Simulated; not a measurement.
# What PBE and B2GP-PLYP cost for CH3BrOZn

CH3BrOZn (SMILES [OH][Zn][CH2]Br) has 7 atoms, and is taken here as neutral and with spin multiplicity 3, which need not be its ground state. A run at the B2GP-PLYP/aug-cc-pVTZ level (313 basis functions) needed 3.0 min, on 4 threads of an Arm Neoverse V2. Every run below took under five minutes.

Neighbour distances include: C–Br 1.96 Å, Zn–O 1.77 Å, Zn–C 1.93 Å, O–H 0.96 Å. Single point with forces, computed with an electronic-structure code. Settings: aug-cc-pVTZ (313 functions); unrestricted. B2GP-PLYP (16 frozen orbitals) took 3.0 min on 4 threads of an Arm Neoverse V2. Result: energy −4467.80294 hartree.

Another geometry was used too. Neighbour distances: C–Br 2.45 Å, Zn–O 2.22 Å, Zn–C 2.41 Å, O–H 1.20 Å. No bond of normal length joins CHBrOZn, H and H, which come within 1.36 Å. The geometry need not be a minimum. Single point with forces, computed with an electronic-structure code. Settings: pcseg-2 (201 functions); unrestricted; density fitting. PBE-D3(BJ)-ATM took 32 s on 4 threads of an Arm Neoverse V2. Result: energy −4467.81487 hartree, dipole 3.12 D.

The B2GP-PLYP/aug-cc-pVTZ run was launched with `dft run in.yaml --threads 4 --pin off --events-out ev --progress --plain --max-ram 10444MiB`.

Each time is the wall time of a single run on a host shared with other jobs, which makes it rough. The program was a development build of December 2026, and later builds may differ in speed. Unless noted, its times include a search for a lower state from other starts. Results belong to these settings; their convergence is not shown here.
